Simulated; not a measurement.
# How long does r²SCAN take for C2H8BSe?

C2H8BSe has 12 atoms, and is taken here with a charge of +1 and with spin multiplicity 1. A run at the r²SCAN-D4/def2-SVP level (114 basis functions) needed 3.6 s, on 2 threads of an Intel Xeon at 2.5 GHz (Skylake/Cascade Lake). Every run below took under ten seconds.

Neighbour distances include: B–Se 2.12 Å, C–C 1.38 Å, B–C 1.82 to 1.84 Å, Se–H 1.45 Å. Single points, run with an electronic-structure code. Each one ran with 2 threads of an Intel Xeon at 2.5 GHz (Skylake/Cascade Lake).

| Method | Basis | Energy (hartree) | Wall time | Notes |
| --- | --- | --- | --- | --- |
| r²SCAN-D4 | def2-SVP (114 functions) | −2506.67297 | 3.6 s | no search from other starts |
| HF | STO-3G (41 functions) | −2477.14021 | 0.60 s |  |

No cost ratio is given, since the runs differ in settings.

The r²SCAN-D4/def2-SVP run was launched with `dft run input.yaml --threads 2 --pin off --max-ram 4350MiB --events-out events.jsonl --progress --plain --runs-dir runs`.

Times are wall-clock times, each measured once on a shared host, where other jobs can slow it. The times of the program are those of a development build of December 2026. Unless noted, its times include a search for a lower state from other starts. Results belong to these settings; their convergence is not shown here.
